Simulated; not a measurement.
# How long does r²SCAN take for ScCoGa5?

The system is a crystal of composition ScCoGa5. A run at the r²SCAN level (7 atoms, 10×10×6 k mesh) took 3.4 min, on 1 thread of an Intel Xeon at 2.7 GHz.

Cell: 7 atoms, space group P4/mmm, edges of 4.145, 4.145 and 6.645 Å, angles of 90°, 16.31 Å³ per atom. Single points with forces, stress, bands on a path, DOS, Bader charges, populations and fields on a grid, run with an electronic-structure code. Settings: a 10×10×6 k mesh; no spin polarisation. Hardware for each run: 1 thread of an Intel Xeon at 2.7 GHz.
- PBE (plane waves to 420 eV with PAW): 3.1 min; no gap, pressure 0.0 GPa, largest force 0.000 eV/Å
- r²SCAN (plane waves to 500 eV with PAW): 3.4 min; no gap, pressure −3.5 GPa, largest force 0.143 eV/Å

No cost ratio is given, since the runs differ in settings.

The r²SCAN run was launched with `dft run input.yaml --threads 1 --pin off --max-ram 2560MiB --backend cpu --events-out ev --progress --plain --runs-dir out`.

Times are wall-clock times, each measured once on a host shared with other jobs, which makes it rough. The program was a development build of December 2026, and later builds may differ in speed. The results hold for the settings shown, and need not be converged.
